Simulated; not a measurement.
# The cost of calculations on TiSiH3

TiSiH3 has 5 atoms, and is taken here with a charge of +1 and with spin multiplicity 3, which need not be its ground state. A run at the CCSDT(Q)/def2-SVP level (64 basis functions) took 1.9 min, on 1 thread of an Arm Neoverse V2. Every run below took under five minutes.

Neighbour distances: Ti–Si 2.16 Å, Ti–H 1.83 Å, Si–H 1.48 to 1.65 Å. Single points, computed with an electronic-structure code. Settings: def2-SVP (64 functions). Each run used 1 thread of an Arm Neoverse V2.

| Method | Energy (hartree) | Correlation energy (hartree) | Wall time | Notes |
| --- | --- | --- | --- | --- |
| PBE | −1139.81278 | – | 16 s | unrestricted |
| r²SCAN | −1140.13886 | – | 26 s | unrestricted |
| HF | −1138.58562 | – | 7.0 s | unrestricted |
| B3LYP | −1140.22770 | – | 11 s | unrestricted |
| PBE0 | −1139.86829 | – | 12 s | unrestricted |
| ωB97M-V | −1140.10118 | – | 59 s | unrestricted |
| PBE-QIDH | −1139.54822 | – | 19 s | 14 frozen orbitals; unrestricted |
| RPA@PBE | −1138.89509 | −0.36645 | 19 s | 14 frozen orbitals; unrestricted |
| SC-NEVPT2(10,10) | −1138.74093 | – | 33 s | frozen core; restricted open-shell |
| CCSD(T) | −1138.78360 | −0.19797 | 36 s | 14 frozen orbitals; unrestricted |
| CCSDT(Q) | −1138.78703 | −0.20140 | 1.9 min | 14 frozen orbitals; unrestricted |

No ratio to PBE is drawn for the higher levels, because of different settings or searches for a lower state. ⟨S²⟩ of the unrestricted determinant reaches 2.21, against 2.00 for a pure spin state. CCSDT(Q) lies 3.43 millihartree below CCSD(T). The T1 diagnostic reaches 0.065, so coupled cluster is less dependable here than usual.

The CCSDT(Q) run was launched with `dft run in.yaml --threads 1 --pin off --events-out ev --progress --plain --max-ram 2393MiB`.

Times are wall-clock times, each measured once on a shared host, where other jobs can slow it. The program was a development build of December 2026, and later builds may differ in speed. Unless noted, its times include a search for a lower state from other starts. The results hold for the settings shown, and need not be converged.
